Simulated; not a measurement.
# C2H2F at 6 levels of theory: results, times and hardware

C2H2F has 5 atoms, and is taken here with a charge of −1 and with spin multiplicity 1. A run at the CCSD(T)/def2-TZVPPD level (148 basis functions) took 19 s, on 2 threads of an Arm Neoverse V1. Every run below took under a minute.

Neighbour distances: C–F 1.44 Å, C–C 1.35 Å, C–H 1.09 to 1.10 Å. Single points, run with an electronic-structure code. Settings: def2-TZVPPD (148 functions). Each one ran with 2 threads of an Arm Neoverse V1.
- PBE-D4: 1.1 s; energy −177.07211 hartree
- r²SCAN-D4: 2.6 s; energy −177.17345 hartree
- B3LYP-D4: 1.4 s; energy −177.27654 hartree
- PBE0-D4: 1.2 s; energy −177.07074 hartree, HOMO–LUMO gap 4.64 eV
- ωB97M-V: 4.7 s; energy −177.20758 hartree
- CCSD(T) (3 frozen orbitals): 19 s; energy −176.94367 hartree, correlation energy −0.62678 hartree

On like hardware and at like settings, r²SCAN-D4 took about 2.4 times as long as PBE-D4, ωB97M-V about 4.3 times and CCSD(T) about 17 times. The highest filled level lies above zero in at least one run, where the extra charge is then held only by the finite basis.

The CCSD(T) run was launched with `dft run in.yaml --threads 2 --pin off --events-out ev --progress --plain --max-ram 4352MiB`.

Times are wall-clock times, each measured once on a host shared with other jobs, which makes it rough. The program was a development build of December 2026, and later builds may differ in speed. Unless noted, its times include a search for a lower state from other starts. The results hold for the settings shown, and need not be converged.
